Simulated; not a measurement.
# C4H6MoN2O4 at 8 levels of theory: results, times and hardware

C4H6MoN2O4 has 17 atoms, and is taken here as neutral and with spin multiplicity 1. A run at the CCSD(T)/def2-TZVP level (386 basis functions) finished in 80 s, on one NVIDIA H100 GPU and 2 threads of an AMD EPYC 7R13 (Zen 3), building on an earlier run. Every run below took under five minutes.

Neighbour distances: Mo–N 2.35 Å, Mo–C 1.96 to 2.03 Å, C–O 1.17 Å, N–H 1.03 Å. Single points, computed with an electronic-structure code. Settings: no search from other starts.

| Method | Basis | Energy (hartree) | Correlation energy (hartree) | HOMO–LUMO gap (eV) | Dipole (D) | Wall time | Hardware | Notes |
| --- | --- | --- | --- | --- | --- | --- | --- | --- |
| PBE-D4 | def2-TZVP (386 functions) | −634.49282 | – | 2.37 | – | 6.5 s | 1 × NVIDIA H100 + 2 threads, AMD EPYC 7R13 (Zen 3) | core potential; started from an earlier run |
| r²SCAN-D4 | def2-TZVP (386 functions) | −634.81091 | – | 2.72 | – | 6.0 s | 1 × NVIDIA H100 + 2 threads, AMD EPYC 7R13 (Zen 3) | core potential; started from an earlier run |
| HF | STO-3G (83 functions) | −4491.85902 | – | 9.23 | – | 1.7 s | 2 threads, AMD EPYC 7R13 (Zen 3) |  |
| PBE0-D4 | def2-TZVP (386 functions) | −634.41147 | – | 4.07 | 9.98 | 11 s | 1 × NVIDIA H100 + 2 threads, AMD EPYC 7R13 (Zen 3) | core potential; started from an earlier run; also forces |
| r²SCANh-D4 | def2-TZVP (386 functions) | −634.74041 | – | 3.37 | – | 12 s | 1 × NVIDIA H100 + 2 threads, AMD EPYC 7R13 (Zen 3) | core potential; started from an earlier run |
| B2PLYP | def2-TZVP (386 functions) | −634.54764 | – | – | – | 13 s | 1 × NVIDIA H100 + 2 threads, AMD EPYC 7R13 (Zen 3) | 10 frozen orbitals; core potential; started from an earlier run |
| RPA@PBE | def2-TZVP (386 functions) | −634.66894 | −3.65843 | – | – | 8.5 s | 1 × NVIDIA H100 + 2 threads, AMD EPYC 7R13 (Zen 3) | 10 frozen orbitals; core potential; started from an earlier run |
| CCSD(T) | def2-TZVP (386 functions) | −633.72852 | −2.56071 | – | – | 80 s | 1 × NVIDIA H100 + 2 threads, AMD EPYC 7R13 (Zen 3) | 10 frozen orbitals; core potential; started from an earlier run |

No ratio to PBE-D4/def2-TZVP is drawn for the higher levels, because of different settings or a start from an earlier run.

The CCSD(T)/def2-TZVP run was launched with `dft run in.yaml --threads 2 --pin off --events-out ev --progress --plain --max-ram 32768MiB --backend cuda --devices 0, --max-vram 18GiB`.

Each time is the wall time of a single run on a shared host, where other jobs can slow it. Other jobs may have used the GPU too. The program was a development build of December 2026, and later builds may differ in speed. The results hold for the settings shown, and need not be converged.
